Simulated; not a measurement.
# The cost of calculations on C4H5BrGeS

C4H5BrGeS (SMILES [GeH3][c]1cc(Br)cs1) has 12 atoms, and is taken here as neutral and with spin multiplicity 1. A run at the CCSD(T)/def2-SVP level (163 basis functions) took 74 s, on 2 threads of an Intel Xeon Platinum 8488C (Sapphire Rapids).

Neighbour distances include: C–Br 1.90 Å, Ge–C 1.95 Å, C–S 1.73 to 1.74 Å, C–C 1.37 to 1.43 Å. Single points, computed with an electronic-structure code. Each run used 2 threads of an Intel Xeon Platinum 8488C (Sapphire Rapids).

| Method | Basis | Energy (hartree) | Correlation energy (hartree) | Wall time | Notes |
| --- | --- | --- | --- | --- | --- |
| MP2 | def2-TZVPP (332 functions) | −5201.08136 | −1.34744 | 22 s | 27 frozen orbitals |
| CCSD(T) | def2-SVP (163 functions) | −5200.04114 | −1.19801 | 74 s | 27 frozen orbitals |

No ratio is drawn from the two times, since the runs differ in settings.

Another geometry was used too. Neighbour distances include: C–Br 1.89 Å, Ge–C 1.94 Å, C–S 1.71 to 1.73 Å, C–C 1.36 to 1.41 Å. Single point, computed with an electronic-structure code. Settings: def2-SVP (163 functions); no search from other starts. r²SCAN-D4 took 2.9 s on 2 threads of an Intel Xeon Platinum 8488C (Sapphire Rapids). Result: energy −5203.82576 hartree, HOMO–LUMO gap 4.44 eV.

The CCSD(T)/def2-SVP run was launched with `dft run input.yaml --threads 2 --pin off --max-ram 5220MiB --events-out events.jsonl --progress --plain --runs-dir runs`.

Each time is the wall time of a single run on a shared host, where other jobs can slow it. The program was a development build of December 2026, and later builds may differ in speed. Unless noted, its times include a search for a lower state from other starts. Results belong to these settings; their convergence is not shown here.
